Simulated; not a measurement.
# How long does r²SCAN take for C2H7N3Si2?

C2H7N3Si2 has 14 atoms, and is taken here as neutral and with spin multiplicity 1. A run at the r²SCAN-D4/def2-SVP level (141 basis functions) needed 2.1 s, on 4 threads of an Arm Neoverse V1. Every run below took under ten seconds.

Neighbour distances include: Si–Si 2.72 Å, Si–N 1.71 to 1.75 Å, Si–C 1.93 Å, C–N 1.15 Å. Single points, computed with an electronic-structure code. Hardware for each run: 4 threads of an Arm Neoverse V1.

| Method | Basis | Energy (hartree) | Wall time | Notes |
| --- | --- | --- | --- | --- |
| r²SCAN-D4 | def2-SVP (141 functions) | −823.17500 | 2.1 s | no search from other starts |
| HF | STO-3G (50 functions) | −811.36513 | 0.18 s |  |

No cost ratio is given, since the runs differ in settings.

The r²SCAN-D4/def2-SVP run was launched with `dft run input.yaml --threads 4 --pin off --max-ram 7830MiB --events-out events.jsonl --progress --plain --runs-dir runs`.

Each time is the wall time of a single run on a shared host, where other jobs can slow it. The program was a development build of December 2026, and later builds may differ in speed. Unless noted, its times include a search for a lower state from other starts. The results hold for the settings shown, and need not be converged.
